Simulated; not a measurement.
# How long does HSE06 take for Zn16O16F?

The system is a supercell of composition Zn16O16F with a charge of −1 per cell. A run at the HSE06 level (33 atoms, 1×1×1 shifted k mesh) took 61 s, on 8 threads of an Intel Xeon at 2.5 GHz (Skylake/Cascade Lake). Every run below took under five minutes.

Cell: 33 atoms, edges of 6.560, 6.560 and 10.588 Å, angles of 90°, 90° and 120°, 11.96 Å³ per atom. Single points with forces, computed with an electronic-structure code. Settings: no spin polarisation. Each run used 8 threads of an Intel Xeon at 2.5 GHz (Skylake/Cascade Lake).

| Method | Basis | k mesh | Gap (eV) | Largest force (eV/Å) | Wall time |
| --- | --- | --- | --- | --- | --- |
| LDA | PAW (an earlier set), 420 eV | 1×1×1 shifted | 3.17 | 0.220 | 6.4 s |
| PBE | PAW (an earlier set), 420 eV | 2×2×2 shifted | 2.07 | 0.118 | 16 s |
| r²SCAN | PAW (an earlier set), 500 eV | 1×1×1 shifted | 3.70 | 0.167 | 11 s |
| HSE06 | PAW (an earlier set), 420 eV | 1×1×1 shifted | 5.06 | 0.199 | 61 s |

With matching settings and hardware, HSE06 took about 9.5 times as long as LDA. No ratio to LDA is drawn for r²SCAN, since the runs differ in settings. The gap is 1.89 eV wider with HSE06 than with LDA. At one k point in this cell, the results of HSE06 may be off.

The HSE06 run was launched with `dft run input.yaml --threads 8 --pin off --max-ram 19783MiB --backend cpu --events-out ev --progress --plain --runs-dir out`.

Times are wall-clock times, each measured once on a host shared with other jobs, which makes it rough. The times of the program are those of a development build of December 2026. Gaps lie between the cell's highest filled and lowest empty level on the k mesh. The 1×1×1 mesh is coarse, and a denser one would cost more. The results hold for the settings shown, and need not be converged.
